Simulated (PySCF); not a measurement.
# What ωB97X and PBE0 cost for C6H6BF2

C6H6BF2 (SMILES F[BH-](F)c1ccccc1) has 15 atoms, and is taken here with a charge of −1 and with spin multiplicity 1. An NMR calculation at the PBE0/pcSseg-1 level (183 basis functions) finished in 11 s in PySCF, on 1 thread of an AMD EPYC 9R45 (Zen 5). Every run below took under a minute.

Neighbour distances include: B–F 1.43 Å, C–C 1.40 Å, B–C 1.63 Å, C–H 1.09 to 1.10 Å. NMR calculation, computed with PySCF 2.14.0 (with in-house routines). Settings: pcSseg-1 (183 functions); density fitting. PBE0 took 11 s on 1 thread of an AMD EPYC 9R45 (Zen 5). Result: mean C shielding 46.0 ppm, mean H shielding 24.74 ppm, HOMO–LUMO gap 6.08 eV.

The geometry is the same as above. Single point, run with PySCF 2.14.0 (with in-house routines). Settings: ma-def2-SVP (192 functions); density fitting; continuum solvent, acetone. ωB97X-D3(BJ) took 6.2 s on 1 thread of an AMD EPYC 9R45 (Zen 5). Result: energy −456.87060 hartree, HOMO–LUMO gap 10.28 eV.

Each time is the wall time of a single run on a shared host, where other jobs can slow it. Results belong to these settings; their convergence is not shown here.
